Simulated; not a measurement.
# How long does PBE0 take for C25H28O3S?

C25H28O3S has 57 atoms, and is taken here with a charge of −1 and with spin multiplicity 2. A run at the PBE0-D4/def2-SVP level (550 basis functions) finished in 11 s, on one NVIDIA H100 GPU and 2 threads of an AMD EPYC 7R13 (Zen 3). Every run below took under a minute.

Neighbour distances: C–S 1.80 to 1.94 Å, C–O 1.25 to 1.43 Å, C–C 1.38 to 1.53 Å, C–H 1.10 to 1.12 Å. No bond of normal length joins C18H23OS and C7H5O2, which come within 2.28 Å. Single points, run with an electronic-structure code. Settings: def2-SVP (550 functions); unrestricted; no search from other starts; density fitting. Each run used one NVIDIA H100 GPU and 2 threads of an AMD EPYC 7R13 (Zen 3).

| Method | Energy (hartree) | Wall time | Notes |
| --- | --- | --- | --- |
| PBE-D4 | −1590.79978 | 9.0 s | started from an earlier run |
| BHLYP-D4 | −1591.70768 | 9.5 s | started from an earlier run |
| PBE0-D4 | −1590.92531 | 11 s |  |

No ratio to PBE-D4 is drawn for BHLYP-D4 or PBE0-D4, because of different settings or a start from an earlier run. The highest filled level lies above zero in at least one run, where the extra charge is then held only by the finite basis.

The PBE0-D4 run was launched with `dft run in.yaml --threads 2 --pin off --events-out ev --progress --plain --max-ram 32768MiB --backend cuda --devices 0, --max-vram 18GiB`.

Times are wall-clock times, each measured once on a host shared with other jobs, which makes it rough. Other jobs may have used the GPU too. The program was a development build of December 2026, and later builds may differ in speed. Results belong to these settings; their convergence is not shown here.
